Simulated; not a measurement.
# What PBE and HSE06 cost for Sr8Ti8O23

The system is a supercell of composition Sr8Ti8O23 with a charge of +2 per cell. A run at the HSE06 level (39 atoms, 1×1×1 shifted k mesh) took 34 s, on one NVIDIA H100 GPU and 2 threads of an AMD EPYC 7R13 (Zen 3).

Cell: 39 atoms, edges of 7.873 Å, angles of 90°, 12.51 Å³ per atom. Single points with forces, run with an electronic-structure code. Settings: no spin polarisation. Each one ran with one NVIDIA H100 GPU and 2 threads of an AMD EPYC 7R13 (Zen 3).

| Method | Basis | k mesh | Gap (eV) | Largest force (eV/Å) | Wall time |
| --- | --- | --- | --- | --- | --- |
| PBE | PAW (an earlier set), 420 eV | 2×2×2 shifted | 2.59 | 0.123 | 14 s |
| PBEsol | PAW (an earlier set), 420 eV | 1×1×1 shifted | 2.58 | 0.114 | 11 s |
| r²SCAN | PAW (an earlier set), 500 eV | 1×1×1 shifted | 2.96 | 0.130 | 17 s |
| HSE06 | PAW (an earlier set), 420 eV | 1×1×1 shifted | 4.11 | 0.328 | 34 s |

No ratio to PBE is drawn for r²SCAN or HSE06, since the runs differ in settings. The gap is 1.53 eV wider with HSE06 than with PBEsol.

Another structure of this composition, at the start: 39 atoms, edges of 7.783 Å, angles of 90°, 12.09 Å³ per atom. Relaxation of the atoms, run with an electronic-structure code. Further output: populations and analysis of states. Settings: plane waves to 420 eV with PAW; a 1×1×1 shifted k mesh; no spin polarisation; symmetry off. HSE06 took 11 s on one NVIDIA GB200 GPU and 8 threads of an Arm Neoverse V2. Result: gap 4.18 eV.

The HSE06 (relaxation) run was launched with `dft run in.yaml --threads 8 --pin off --max-ram 118750MiB --runs-dir r --events-out ev --progress --plain --backend cuda --devices 0, --max-vram 170GiB`.

Each time is the wall time of a single run on a shared host, where other jobs can slow it. Other jobs may have used the GPU too. The times of the program are those of a development build of December 2026. Gaps lie between the cell's highest filled and lowest empty level on the k mesh. The 1×1×1 mesh is coarse, and a denser one would cost more. The results hold for the settings shown, and need not be converged.
